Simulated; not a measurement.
# How long does r²SCAN take for C2H4Mg?

C2H4Mg has 7 atoms, and is taken here as neutral and with spin multiplicity 1. A run at the r²SCAN-D4/def2-SVP level (66 basis functions) finished in 0.68 s, on 1 thread of an Intel Xeon 6975P-C (Granite Rapids). Every run below took under ten seconds.

Neighbour distances: Mg–C 2.05 Å, C–C 1.20 Å, Mg–H 1.62 Å, C–H 1.06 Å. No bond of normal length joins C2H2Mg, H and H, which come within 0.82 Å. Single points, run with an electronic-structure code. Each run used 1 thread of an Intel Xeon 6975P-C (Granite Rapids).
- r²SCAN-D4 (def2-SVP, 66 functions; no search from other starts): 0.68 s; energy −278.36110 hartree, HOMO–LUMO gap 5.43 eV
- HF (STO-3G, 23 functions): 0.08 s; energy −274.09858 hartree

No ratio is drawn from the two times, since the runs differ in settings.

The r²SCAN-D4/def2-SVP run was launched with `dft run input.yaml --threads 1 --pin off --max-ram 2610MiB --events-out events.jsonl --progress --plain --runs-dir runs`.

Each time is the wall time of a single run on a host shared with other jobs, which makes it rough. The times of the program are those of a development build of December 2026. Unless noted, its times include a search for a lower state from other starts. The results hold for the settings shown, and need not be converged.
